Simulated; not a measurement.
# What LDA and r²SCAN cost for PtSb

The system is a crystal of composition PtSb. A run at the r²SCAN level (2 atoms, 12×12×12 k mesh) needed 14 s, on 2 threads of an Arm Neoverse V1. Every run below took under a minute.

Cell: 2 atoms, space group F-43m, edges of 4.250 Å, angles of 60°, 27.14 Å³ per atom. Single points with forces, stress and populations, computed with an electronic-structure code. Settings: a 12×12×12 k mesh; no spin polarisation. Hardware for each run: 2 threads of an Arm Neoverse V1.

| Method | Basis | Gap (eV) | Pressure (GPa) | Wall time | Notes |
| --- | --- | --- | --- | --- | --- |
| LDA | PAW, 420 eV | none | −5.8 | 5.1 s |  |
| PBEsol | PAW, 420 eV | none | −3.7 | 5.1 s |  |
| r²SCAN | PAW, 500 eV | none | −2.6 | 14 s | also fields on a grid |

No ratio to LDA is drawn for r²SCAN, since the runs differ in settings.

The r²SCAN run was launched with `dft run input.yaml --threads 2 --pin off --max-ram 2662MiB --backend cpu --events-out ev --progress --plain --runs-dir out`.

Each time is the wall time of a single run on a host shared with other jobs, which makes it rough. The program was a development build of December 2026, and later builds may differ in speed. The results hold for the settings shown, and need not be converged.
